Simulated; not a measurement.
# How long does r²SCAN take for Mg3Zn2S5?

The system is a crystal of composition Mg3Zn2S5. A run at the r²SCAN level (10 atoms, 10×10×10 k mesh) needed 5.2 min, on 4 threads of an Intel Xeon at 2.5 GHz (Skylake/Cascade Lake). Every run below took under ten minutes.

Cell: 10 atoms, space group I4/mmm, edges of 13.216 Å, angles of 164.1°, 164.1° and 22.6°, 17.40 Å³ per atom. Single points with forces, stress, bands on a path, DOS, Bader charges, populations and fields on a grid, run with an electronic-structure code. Settings: a 10×10×10 k mesh; no spin polarisation. Each run used 4 threads of an Intel Xeon at 2.5 GHz (Skylake/Cascade Lake).

| Method | Basis | Gap (eV) | Pressure (GPa) | Largest force (eV/Å) | Wall time |
| --- | --- | --- | --- | --- | --- |
| PBE | PAW, 420 eV | 0.65 | 0.0 | 0.004 | 2.9 min |
| r²SCAN | PAW, 500 eV | 1.07 | −1.6 | 0.030 | 5.2 min |

No ratio is drawn from the two times, since the runs differ in settings.

The r²SCAN run was launched with `dft run input.yaml --threads 4 --pin off --max-ram 8192MiB --backend cpu --events-out ev --progress --plain --runs-dir out`.

Times are wall-clock times, each measured once on a shared host, where other jobs can slow it. The program was a development build of December 2026, and later builds may differ in speed. Gaps are read on the k mesh, which can miss the band edges. The results hold for the settings shown, and need not be converged.
